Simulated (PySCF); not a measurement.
# C6H9ClO: results and run times by method

C6H9ClO (SMILES OCCCC#CCCl) has 17 atoms, and is taken here as neutral and with spin multiplicity 1. A run at the B3LYP/def2-SVP level (161 basis functions) finished in 11 s in PySCF, on 1 thread of an Arm Neoverse V1. Every run below took under a minute.

Neighbour distances include: C–Cl 1.81 Å, C–O 1.41 Å, C–C 1.20 to 1.53 Å, O–H 0.96 Å. Single point, run with PySCF 2.14.0 (with in-house routines). Settings: def2-SVP (161 functions); density fitting; continuum solvent, acetone. B3LYP took 11 s on 1 thread of an Arm Neoverse V1. Result: energy −769.05665 hartree, HOMO–LUMO gap 7.09 eV, dipole 3.23 D.

The geometry is the same as above. NMR calculation, computed with PySCF 2.14.0 (with in-house routines). Settings: pcSseg-1 (188 functions); density fitting; continuum solvent, acetone. KT3 took 21 s on 1 thread of an Arm Neoverse V1. Result: mean C shielding 129.4 ppm, mean H shielding 28.69 ppm, HOMO–LUMO gap 4.98 eV.

Each time is the wall time of a single run on a shared host, where other jobs can slow it. The results hold for the settings shown, and need not be converged.
